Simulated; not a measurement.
How long does RPA@PBE take for Pd5Ag2?

Pd5Ag2 has 7 atoms, and is taken here with a charge of −1 and with spin multiplicity 2. A run at the RPA@PBE/def2-TZVPD level (280 basis functions) took 1.8 min, on 4 threads of an Arm Neoverse V1, building on an earlier run. Every run below took under five minutes.

Neighbour distances: Pd–Ag 2.71 to 2.89 Å, Pd–Pd 2.60 to 2.86 Å. Single points, run with an electronic-structure code. Settings: def2-TZVPD (280 functions); unrestricted; no search from other starts; core potential; started from an earlier run. Each one ran with 4 threads of an Arm Neoverse V1.

Method     Energy (hartree)  Correlation energy (hartree)  Wall time  Notes
PBE-D4     −933.97917        –                             91 s       also forces
r²SCAN-D4  −934.13502        –                             3.1 min
PBE0-D4    −933.70721        –                             85 s
RPA@PBE    −931.95824        −4.78178                      1.8 min    no frozen orbitals

No ratio to PBE-D4 is drawn for r²SCAN-D4, PBE0-D4 or RPA@PBE, since the runs differ in settings. ⟨S²⟩ of the unrestricted determinant reaches 1.31, against 0.75 for a pure spin state.

The RPA@PBE run was launched with:
    dft run in.yaml --threads 4 --pin off --events-out ev --progress --plain --max-ram 4787MiB

Each time is the wall time of a single run on a host shared with other jobs, which makes it rough. The program was a development build of December 2026, and later builds may differ in speed. The results hold for the settings shown, and need not be converged.
